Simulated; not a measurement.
# C5H3BrOS: results and run times by method

C5H3BrOS (SMILES O=c1cccc(Br)s1) has 11 atoms, and is taken here as neutral and with spin multiplicity 1. A run at the CCSD(T)/def2-SVP level (149 basis functions) needed 83 s, on 4 threads of an Arm Neoverse N1.

Neighbour distances include: C–Br 1.88 Å, C–S 1.72 to 1.83 Å, C–O 1.20 Å, C–C 1.36 to 1.45 Å. Single points, run with an electronic-structure code. Each one ran with 4 threads of an Arm Neoverse N1.

| Method | Basis | Energy (hartree) | Correlation energy (hartree) | Wall time | Notes |
| --- | --- | --- | --- | --- | --- |
| MP2 | def2-TZVPP (318 functions) | −3237.43162 | −1.45767 | 20 s | 20 frozen orbitals |
| CCSD(T) | def2-SVP (149 functions) | −3236.47910 | −1.26784 | 83 s | 20 frozen orbitals |

No ratio is drawn from the two times, since the runs differ in settings.

Another geometry was used too. Neighbour distances include: C–Br 1.89 Å, C–S 1.72 to 1.83 Å, C–O 1.20 Å, C–C 1.35 to 1.43 Å. Single point, computed with an electronic-structure code. Settings: def2-SVP (149 functions); no search from other starts. r²SCAN-D4 took 3.9 s on 4 threads of an Arm Neoverse N1. Result: energy −3239.08153 hartree.

The CCSD(T)/def2-SVP run was launched with `dft run input.yaml --threads 4 --pin off --max-ram 7830MiB --events-out events.jsonl --progress --plain --runs-dir runs`.

Each time is the wall time of a single run on a host shared with other jobs, which makes it rough. The program was a development build of December 2026, and later builds may differ in speed. Unless noted, its times include a search for a lower state from other starts. The results hold for the settings shown, and need not be converged.
